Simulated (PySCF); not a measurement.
# How long does PBE0 take for C3H9PSi2?

C3H9PSi2 (SMILES C[SiH](P)C#C[SiH3]) has 15 atoms, and is taken here as neutral and with spin multiplicity 1. A TDDFT calculation at the PBE0/def2-SVPD level (204 basis functions) took 48 s in PySCF, on 1 thread of an Intel Xeon Platinum 8259CL (Cascade Lake). Every run below took under a minute.

Neighbour distances include: Si–P 2.26 Å, Si–C 1.85 to 1.90 Å, C–C 1.21 Å, P–H 1.38 Å. TDDFT calculations with polarisability, run with PySCF 2.14.0 (with in-house routines). Settings: def2-SVPD (204 functions); density fitting. Each run used 1 thread of an Intel Xeon Platinum 8259CL (Cascade Lake).
- BLYP (6 singlets and 2 triplets): 52 s; lowest singlet excitation 4.91 eV, HOMO–LUMO gap 4.79 eV
- PBE0 (6 singlets and 2 triplets; also fields on a grid): 48 s; lowest singlet excitation 5.46 eV, HOMO–LUMO gap 6.71 eV

No cost ratio is given, since the runs differ in settings.

Each time is the wall time of a single run on a host shared with other jobs, which makes it rough. The results hold for the settings shown, and need not be converged.
